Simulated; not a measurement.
# CMgOSi: results and run times by method

CMgOSi (SMILES [O-]C#[Si][Mg]) has 4 atoms, and is taken here with a charge of −1 and with spin multiplicity 2. A run at the r²SCAN-D4/def2-SVPD level (88 basis functions) finished in 8.1 s, on 1 thread of an Arm Neoverse V1.

Neighbour distances: Mg–Si 1.99 Å, Si–C 1.84 Å, C–O 1.12 Å. Single points, computed with an electronic-structure code. Settings: unrestricted. Hardware for each run: 1 thread of an Arm Neoverse V1.

| Method | Basis | Energy (hartree) | Wall time | Notes |
| --- | --- | --- | --- | --- |
| r²SCAN-D4 | def2-SVPD (88 functions) | −602.42952 | 8.1 s | no search from other starts |
| HF | STO-3G (28 functions) | −593.43465 | 1.2 s |  |

No ratio is drawn from the two times, since the runs differ in settings. ⟨S²⟩ of the unrestricted determinant reaches 1.59, against 0.75 for a pure spin state.

The r²SCAN-D4/def2-SVPD run was launched with `dft run input.yaml --threads 1 --pin off --max-ram 2610MiB --events-out events.jsonl --progress --plain --runs-dir runs`.

Times are wall-clock times, each measured once on a host shared with other jobs, which makes it rough. The program was a development build of December 2026, and later builds may differ in speed. Unless noted, its times include a search for a lower state from other starts. The results hold for the settings shown, and need not be converged.
